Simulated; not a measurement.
# C7H11 at 3 levels of theory: results, times and hardware

C7H11 (SMILES CC1=CCCC[CH+]1) has 18 atoms, and is taken here with a charge of +1 and with spin multiplicity 1. A run at the CCSD(T)/def2-SVP level (153 basis functions) needed 28 s, on 4 threads of an Arm Neoverse V2.

Neighbour distances: C–C 1.40 to 1.53 Å, C–H 1.10 to 1.12 Å. Single points, computed with an electronic-structure code. Each run used 4 threads of an Arm Neoverse V2.
- MP2 (def2-TZVPP, 371 functions; 7 frozen orbitals): 8.1 s; energy −272.44208 hartree, correlation energy −1.12826 hartree
- CCSD(T) (def2-SVP, 153 functions; 7 frozen orbitals): 28 s; energy −272.06394 hartree, correlation energy −1.04407 hartree

No cost ratio is given, since the runs differ in settings.

Another geometry was used too. Neighbour distances: C–C 1.39 to 1.53 Å, C–H 1.08 to 1.10 Å. Single point, run with an electronic-structure code. Settings: def2-SVP (153 functions); no search from other starts. r²SCAN-D4 took 1.7 s on 4 threads of an Arm Neoverse V2. Result: energy −272.70513 hartree.

The CCSD(T)/def2-SVP run was launched with `dft run input.yaml --threads 4 --pin off --max-ram 7830MiB --events-out events.jsonl --progress --plain --runs-dir runs`.

Times are wall-clock times, each measured once on a host shared with other jobs, which makes it rough. The times of the program are those of a development build of December 2026. Unless noted, its times include a search for a lower state from other starts. Results belong to these settings; their convergence is not shown here.
